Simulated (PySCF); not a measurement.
# How long does MP2 take for C2H7PS2?

C2H7PS2 (SMILES CSC[PH2]=S) has 12 atoms, and is taken here as neutral and with spin multiplicity 1. A run at the MP2/def2-SVPD level (174 basis functions) finished in 2.4 min in PySCF, on 1 thread of an Intel Xeon at 2.7 GHz. Every run below took under five minutes.

Neighbour distances include: P–S 1.92 Å, C–S 1.81 to 1.82 Å, C–P 1.84 Å, P–H 1.39 to 1.40 Å. Single points, computed with PySCF 2.14.0. Each one ran with 1 thread of an Intel Xeon at 2.7 GHz.

| Method | Basis | Energy (hartree) | Correlation energy (hartree) | HOMO–LUMO gap (eV) | Dipole (D) | Wall time | Notes |
| --- | --- | --- | --- | --- | --- | --- | --- |
| BLYP | def2-SVPD (174 functions) | −1217.69231 | – | 4.62 | 3.60 | 2.3 min | also forces |
| PBE | pcseg-1 (117 functions) | −1217.48819 | – | 4.79 | 3.74 | 97 s | also forces |
| HF | def2-SVP (117 functions) | −1215.18814 | – | 12.94 | 4.05 | 21 s | also forces |
| B3LYP | 6-31G* (101 functions) | −1218.15695 | – | 6.52 | 3.85 | 66 s | Cartesian functions; also forces |
| PBE0 | def2-SVP (117 functions) | −1217.23949 | – | 7.09 | 3.65 | 72 s | also forces |
| B2PLYP | STO-3G (44 functions) | −1203.82448 | – | – | – | 17 s | 17 frozen orbitals |
| MP2 | def2-SVPD (174 functions) | −1215.92687 | −0.71301 | – | – | 2.4 min | 17 frozen orbitals; also forces |

With matching settings and hardware, MP2/def2-SVPD took about as long as BLYP/def2-SVPD. No ratio to BLYP/def2-SVPD is drawn for B3LYP/6-31G*, PBE0/def2-SVP or B2PLYP/STO-3G, since the runs differ in settings.

The MP2/def2-SVPD run was launched with `OMP_NUM_THREADS=1 python input.py`.

Each time is the wall time of a single run on a shared host, where other jobs can slow it. The results hold for the settings shown, and need not be converged.
